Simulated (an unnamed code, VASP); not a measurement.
# Timings for TiAl19: r²SCAN

The system is a slab of composition TiAl19. A relaxation of the atoms at the r²SCAN+rVV10 level (20 atoms, 9×9×1 k mesh) took 74 s in the unnamed code, on 4 threads of an Intel Xeon 6975P-C (Granite Rapids).

Starting cell: 20 atoms, edges of 5.637, 5.637 and 21.206 Å, angles of 90°, 90° and 120°. Relaxation of the atoms, run with the unnamed code. Further output: fields on a grid. Settings: plane waves to 500 eV with PAW (an earlier set); a 9×9×1 k mesh; no spin polarisation. r²SCAN+rVV10 took 74 s on 4 threads of an Intel Xeon 6975P-C (Granite Rapids). Result: no gap.

Another structure of this composition, at the start: 20 atoms, edges of 5.634, 5.634 and 21.200 Å, angles of 90°, 90° and 120°. Relaxation of the atoms, computed with VASP 6.6.1. Settings: plane waves to 450 eV with PAW (Al, Ti_sv); a 6×6×1 k mesh; no spin polarisation; LDA. Result: no gap.

The r²SCAN+rVV10 run was launched with `dft run input.yaml --threads 4 --pin off --max-ram 10240MiB --backend cpu --events-out ev --progress --plain --runs-dir out`.

Each time is the wall time of a single run on a host shared with other jobs, which makes it rough. The unnamed code was a development build of December 2026, and later builds may differ in speed. The results hold for the settings shown, and need not be converged.
